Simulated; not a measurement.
How long does CCSDTQ take for BAsH?

BAsH has 3 atoms, and is taken here as neutral and with spin multiplicity 4, which need not be its ground state. A run at the CCSDTQ/cc-pVDZ level (46 basis functions) needed 70 s, on one NVIDIA H100 GPU and 2 threads of an AMD EPYC 7R13 (Zen 3). Every run below took under five minutes.

Neighbour distances: B–As 1.98 Å, As–H 1.55 Å. Single points, computed with an electronic-structure code. Settings: cc-pVDZ (46 functions); unrestricted.

Method    Energy (hartree)  Correlation energy (hartree)  Wall time  Hardware                                            Notes
PBE       −2260.72123       –                             1.4 s      1 thread, AMD EPYC 7R13 (Zen 3)
B97M-V    −2260.69599       –                             4.8 s      1 thread, AMD EPYC 7R13 (Zen 3)
r²SCAN    −2261.07910       –                             3.5 s      1 thread, AMD EPYC 7R13 (Zen 3)
HF        −2259.29336       –                             0.91 s     1 thread, AMD EPYC 7R13 (Zen 3)
B3LYP     −2261.14411       –                             1.3 s      1 thread, AMD EPYC 7R13 (Zen 3)
PBE0      −2260.79396       –                             1.3 s      1 thread, AMD EPYC 7R13 (Zen 3)
ωB97M-V   −2260.95531       –                             4.7 s      1 thread, AMD EPYC 7R13 (Zen 3)
B2PLYP    −2260.64646       –                             1.9 s      1 thread, AMD EPYC 7R13 (Zen 3)                     15 frozen orbitals
RPA@PBE   −2259.53925       −0.27205                      2.3 s      1 thread, AMD EPYC 7R13 (Zen 3)                     15 frozen orbitals
CCSD(T)   −2259.45490       −0.16154                      3.4 s      1 thread, AMD EPYC 7R13 (Zen 3)                     15 frozen orbitals
CCSDT(Q)  −2259.45654       −0.16318                      11 s       1 thread, AMD EPYC 7R13 (Zen 3)                     15 frozen orbitals
CCSDTQ    −2259.45654       −0.16318                      70 s       1 × NVIDIA H100 + 2 threads, AMD EPYC 7R13 (Zen 3)  15 frozen orbitals

No ratio to PBE is drawn for the higher levels, because of different hardware or searches for a lower state. CCSDTQ lies 1.64 millihartree below CCSD(T).

The CCSDTQ run was launched with:
    dft run in.yaml --threads 2 --pin off --events-out ev --progress --plain --max-ram 16896MiB --backend cuda --devices 0, --max-vram 18GiB

Each time is the wall time of a single run on a shared host, where other jobs can slow it. Other jobs may have used the GPU too. The times of the program are those of a development build of December 2026. Unless noted, its times include a search for a lower state from other starts. The results hold for the settings shown, and need not be converged.
